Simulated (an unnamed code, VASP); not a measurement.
# How long does HSE06 take for Al15O24?

The system is a supercell of composition Al15O24. A run at the HSE06 level (39 atoms, 1×1×1 shifted k mesh) finished in 27 s in the unnamed code, on one NVIDIA H100 GPU and 4 threads of an AMD EPYC 7R13 (Zen 3).

Cell: 39 atoms, edges of 5.139, 10.279 and 10.279 Å, angles of 55.3°, 8.78 Å³ per atom. Single point with forces, populations and analysis of states, computed with the unnamed code. Settings: plane waves to 420 eV with PAW; a 1×1×1 shifted k mesh; spin-polarised; symmetry off. HSE06 took 27 s on one NVIDIA H100 GPU and 4 threads of an AMD EPYC 7R13 (Zen 3). Result: gap 0.89 eV, largest force 1.381 eV/Å, net moment 3.00 μB.

At one k point in this cell, the results of HSE06 may be off. The forces show that the atoms are well away from equilibrium.

Another structure of this composition: 39 atoms, edges of 7.015 Å, angles of 85.8°, 8.78 Å³ per atom. Single point with forces, stress and populations, computed with VASP 6.6.1. Settings: plane waves to 520 eV with PAW (Al, O); a 2×2×2 shifted k mesh; spin-polarised; PBEsol. Result: no gap, pressure 2.1 GPa, largest force 0.261 eV/Å.

The HSE06 run was launched with `dft run in.yaml --threads 4 --pin off --max-ram 61750MiB --runs-dir r --events-out ev --progress --plain --backend cuda --devices 0, --max-vram 37GiB`.

Each time is the wall time of a single run on a shared host, where other jobs can slow it. Other jobs may have used the GPU too. The unnamed code was a development build of December 2026, and later builds may differ in speed. With spin, its times can include a search for a lower state. Gaps lie between the cell's highest filled and lowest empty level on the k mesh. The 1×1×1 and 2×2×2 meshes are coarse, and a denser one would cost more. Results belong to these settings; their convergence is not shown here.
